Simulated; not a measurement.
# How long does PBE0 take for C2H6CdO?

C2H6CdO (SMILES C[CH2][Cd][OH]) has 10 atoms, and is taken here as neutral and with spin multiplicity 3, which need not be its ground state. A run at the PBE0/def2-TZVPD level (208 basis functions) needed 32 s, on 2 threads of an Arm Neoverse V2.

Neighbour distances include: Cd–O 1.97 Å, Cd–C 2.10 Å, C–C 1.52 Å, O–H 0.96 Å. Single point, computed with an electronic-structure code. Settings: def2-TZVPD (208 functions); unrestricted; core potential. PBE0 took 32 s on 2 threads of an Arm Neoverse V2. Result: energy −322.50720 hartree.

Another geometry was used too. Neighbour distances include: Cd–O 1.99 Å, Cd–C 2.18 Å, C–C 1.52 Å, O–H 0.96 Å. Single point, computed with an electronic-structure code. Settings: def2-SVP (103 functions); unrestricted; no search from other starts; core potential. r²SCAN-D4 took 4.8 s on 2 threads of an Arm Neoverse V2. Result: energy −322.48679 hartree.

The PBE0/def2-TZVPD run was launched with `dft run input.yaml --threads 2 --pin off --max-ram 5220MiB --events-out events.jsonl --progress --plain --runs-dir runs`.

Each time is the wall time of a single run on a host shared with other jobs, which makes it rough. The program was a development build of December 2026, and later builds may differ in speed. Unless noted, its times include a search for a lower state from other starts. Results belong to these settings; their convergence is not shown here.
